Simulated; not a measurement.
# What PBE and r²SCAN cost for SnP4

The system is a crystal of composition SnP4. A run at the r²SCAN level (10 atoms, 6×6×4 k mesh) needed 2.2 min, on 1 thread of an Intel Xeon at 2.5 GHz (Skylake/Cascade Lake). Every run below took under ten minutes.

Cell: 10 atoms, space group P2_1/c, edges of 5.892, 4.875 and 8.032 Å, angles of 90°, 96.7° and 90°, 22.92 Å³ per atom. Single points with forces and stress, computed with an electronic-structure code. Settings: a 6×6×4 k mesh; no spin polarisation. Each run used 1 thread of an Intel Xeon at 2.5 GHz (Skylake/Cascade Lake).

| Method | Basis | Gap (eV) | Pressure (GPa) | Largest force (eV/Å) | Wall time | Notes |
| --- | --- | --- | --- | --- | --- | --- |
| PBE | PAW, 420 eV | none | 0.0 | 0.009 | 9.0 min | also bands on a path, DOS, Bader charges, populations and fields on a grid |
| r²SCAN | PAW, 500 eV | none | −1.4 | 0.185 | 2.2 min |  |

No ratio is drawn from the two times, since the runs differ in settings.

The r²SCAN run was launched with `dft run input.yaml --threads 1 --pin off --max-ram 2560MiB --backend cpu --events-out ev --progress --plain --runs-dir out`.

Times are wall-clock times, each measured once on a host shared with other jobs, which makes it rough. The program was a development build of December 2026, and later builds may differ in speed. The results hold for the settings shown, and need not be converged.
